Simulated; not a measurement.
# What PBE and r²SCAN cost for Sc2Hf6O15

The system is a periodic cell of composition Sc2Hf6O15. A relaxation of cell and atoms at the r²SCAN level (23 atoms, 2×4×4 k mesh) took 3.6 min, on 8 threads of an Arm Neoverse V2. Every run below took under five minutes.

Starting cell: 23 atoms, space group Cmm2, edges of 10.064, 5.032 and 5.032 Å, angles of 90°, 11.08 Å³ per atom. Relaxations of cell and atoms, computed with an electronic-structure code. Settings: a 2×4×4 k mesh; no spin polarisation.

| Method | Basis | Relaxed volume (Å³/atom) | Gap (eV) | Wall time | Hardware |
| --- | --- | --- | --- | --- | --- |
| PBE | PAW (an earlier set), 420 eV | 11.72 | 3.23 | 57 s | 8 threads, Intel Xeon 6975P-C (Granite Rapids) |
| PBEsol | PAW (an earlier set), 420 eV | 11.30 | 3.14 | 52 s | 8 threads, Intel Xeon 6975P-C (Granite Rapids) |
| r²SCAN | PAW (an earlier set), 500 eV | 11.44 | 3.65 | 3.6 min | 8 threads, Arm Neoverse V2 |

No ratio to PBE is drawn for r²SCAN, since the runs differ in hardware and settings.

The r²SCAN run was launched with `dft run input.yaml --threads 8 --pin off --max-ram 24576MiB --backend cpu --events-out ev --progress --plain --runs-dir out`.

Each time is the wall time of a single run on a shared host, where other jobs can slow it. The times of the program are those of a development build of December 2026. Gaps are read on the k mesh, which can miss the band edges. The results hold for the settings shown, and need not be converged.
